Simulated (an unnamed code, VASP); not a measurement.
# Timings for BaBe2Te3: r²SCAN

The system is a crystal of composition BaBe2Te3. A relaxation of cell and atoms at the r²SCAN+rVV10 level (6 atoms, 6×6×6 k mesh) needed 9.1 min in the unnamed code, on 2 threads of an Intel Xeon at 2.5 GHz (Skylake/Cascade Lake).

Starting cell: 6 atoms, space group Cmmm, edges of 8.128, 8.128 and 4.641 Å, angles of 90°, 90° and 143.1°, 30.70 Å³ per atom. Relaxation of cell and atoms, run with the unnamed code. Settings: plane waves to 500 eV with PAW; a 6×6×6 k mesh; no spin polarisation. r²SCAN+rVV10 took 9.1 min on 2 threads of an Intel Xeon at 2.5 GHz (Skylake/Cascade Lake). Result: relaxed volume 31.78 Å³/atom, no gap.

The cell is the same as at the start above. Single point with forces, stress and fields on a grid, run with VASP 6.6.1. Settings: plane waves to 600 eV with PAW (Ba_sv, Be, Te); a 4×4×6 k mesh; no spin polarisation; PBEsol. Result: no gap, pressure 0.3 GPa, largest force 0.018 eV/Å.

The r²SCAN+rVV10 run was launched with `dft run input.yaml --threads 2 --pin off --max-ram 2211MiB --backend cpu --events-out ev --progress --plain --runs-dir out`.

Times are wall-clock times, each measured once on a host shared with other jobs, which makes it rough. The unnamed code was a development build of December 2026, and later builds may differ in speed. The results hold for the settings shown, and need not be converged.
